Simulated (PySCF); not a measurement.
Hg2H4: results and run times by method

Hg2H4 has 6 atoms, and is taken here as neutral and with spin multiplicity 1. A run at the CAM-B3LYP level (84 basis functions) took 3.6 s in PySCF, on 2 threads of an Arm Neoverse V1, building on an earlier run. Every run below took under ten seconds.

Neighbour distances: Hg–H 1.66 to 1.67 Å. No bond of normal length joins HgH2 and HgH2, which come within 3.27 Å. Single points with forces, computed with PySCF 2.14.0. Settings: Hg def2-SVP with ECP60, H def2-SVP (84 functions); density fitting; started from an earlier run. Hardware for each run: 2 threads of an Arm Neoverse V1.

Method     Energy (hartree)  HOMO–LUMO gap (eV)  Wall time
revPBE     −309.45748        5.37                3.0 s
M06-L      −309.47353        6.11                4.3 s
CAM-B3LYP  −309.20393        9.08                3.6 s
ωB97X      −309.34977        10.98               3.7 s

No ratio to revPBE is drawn for M06-L, CAM-B3LYP or ωB97X, because of a start from an earlier run.

The CAM-B3LYP run was launched with:
    OMP_NUM_THREADS=2 python run.py

Times are wall-clock times, each measured once on a host shared with other jobs, which makes it rough. Results belong to these settings; their convergence is not shown here.
